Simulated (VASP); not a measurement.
# The cost of calculations on DyAs

The system is a crystal of composition DyAs. A run at the r²SCAN level (2 atoms, 10×10×10 k mesh) took 20 min in VASP, with 1 MPI rank on an AMD EPYC (Zen 5).

Cell: 2 atoms, space group Pm-3m, edges of 3.592 Å, angles of 90°, 23.17 Å³ per atom. Single points with populations, run with VASP 6.6.1. Settings: spin-polarised. Hardware for each run: 1 MPI rank on an AMD EPYC (Zen 5).

| Method | Basis | k mesh | Gap (eV) | Pressure (GPa) | Net moment (μB) | Wall time |
| --- | --- | --- | --- | --- | --- | --- |
| PBE | PAW (As, Dy), 600 eV | 6×6×6 | none | 0.1 | 4.68 | 1.9 min |
| r²SCAN | PAW (As, Dy), 800 eV | 10×10×10 | none | 1.2 | 4.53 | 20 min |

No cost ratio is given, since the runs differ in settings. The time of r²SCAN includes a first step with PBE, which took 8.6 min.

Each step of the r²SCAN run was launched with `mpirun -np 1 vasp_std > vasp.out`.

Each time is the wall time of a single run on a shared host, where other jobs can slow it. Some runs may not have reached the lowest state. The results hold for the settings shown, and need not be converged.
